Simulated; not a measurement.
# Si3NH8Br at 3 levels of theory: results, times and hardware

Si3NH8Br (SMILES N[SiH2][SiH2][SiH2]Br) has 13 atoms, and is taken here as neutral and with spin multiplicity 1. A run at the CCSD(T)/def2-SVP level (140 basis functions) needed 63 s, on 2 threads of an Intel Xeon at 2.5 GHz (Skylake/Cascade Lake).

Neighbour distances include: Si–Br 2.25 Å, Si–Si 2.34 to 2.37 Å, Si–N 1.74 Å, Si–H 1.49 to 1.50 Å. Single points, computed with an electronic-structure code. Each run used 2 threads of an Intel Xeon at 2.5 GHz (Skylake/Cascade Lake).

| Method | Basis | Energy (hartree) | Correlation energy (hartree) | Wall time | Notes |
| --- | --- | --- | --- | --- | --- |
| MP2 | def2-TZVPP (317 functions) | −3499.31548 | −0.86314 | 46 s | 25 frozen orbitals |
| CCSD(T) | def2-SVP (140 functions) | −3498.54152 | −0.78644 | 63 s | 25 frozen orbitals |

No ratio is drawn from the two times, since the runs differ in settings.

Another geometry was used too. Neighbour distances include: Si–Br 2.24 Å, Si–Si 2.31 to 2.32 Å, Si–N 1.72 Å, Si–H 1.46 to 1.48 Å. Single point, run with an electronic-structure code. Settings: def2-SVP (140 functions); no search from other starts. r²SCAN-D4 took 10 s on 2 threads of an Intel Xeon at 2.5 GHz (Skylake/Cascade Lake). Result: energy −3501.50688 hartree, HOMO–LUMO gap 5.05 eV.

The CCSD(T)/def2-SVP run was launched with `dft run input.yaml --threads 2 --pin off --max-ram 5220MiB --events-out events.jsonl --progress --plain --runs-dir runs`.

Times are wall-clock times, each measured once on a shared host, where other jobs can slow it. The times of the program are those of a development build of December 2026. Unless noted, its times include a search for a lower state from other starts. The results hold for the settings shown, and need not be converged.
